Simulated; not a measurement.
# The cost of calculations on LiAlSiNH5

LiAlSiNH5 has 9 atoms, and is taken here as neutral and with spin multiplicity 1. A run at the CCSD(T)/def2-TZVPP level (204 basis functions) took 49 s, on 2 threads of an Arm Neoverse V1. Every run below took under a minute.

Neighbour distances include: Si–N 1.69 Å, Al–N 1.74 Å, Li–Al 2.46 Å, Li–N 1.82 Å. Single points, computed with an electronic-structure code. Settings: def2-TZVPP (204 functions). Each run used 2 threads of an Arm Neoverse V1.
- PBE-D4: 2.6 s; energy −596.91931 hartree
- r²SCAN-D4: 4.7 s; energy −597.21485 hartree
- B3LYP-D4: 3.1 s; energy −597.37556 hartree
- PBE0-D4: 3.3 s; energy −596.98115 hartree, HOMO–LUMO gap 5.60 eV
- ωB97M-V: 12 s; energy −597.22798 hartree
- CCSD(T) (11 frozen orbitals): 49 s; energy −596.29643 hartree, correlation energy −0.52797 hartree

With matching settings and hardware, r²SCAN-D4 took about 1.8 times as long as PBE-D4, ωB97M-V about 4.6 times and CCSD(T) about 19 times.

The CCSD(T) run was launched with `dft run in.yaml --threads 2 --pin off --events-out ev --progress --plain --max-ram 4352MiB`.

Times are wall-clock times, each measured once on a shared host, where other jobs can slow it. The times of the program are those of a development build of December 2026. Unless noted, its times include a search for a lower state from other starts. Results belong to these settings; their convergence is not shown here.
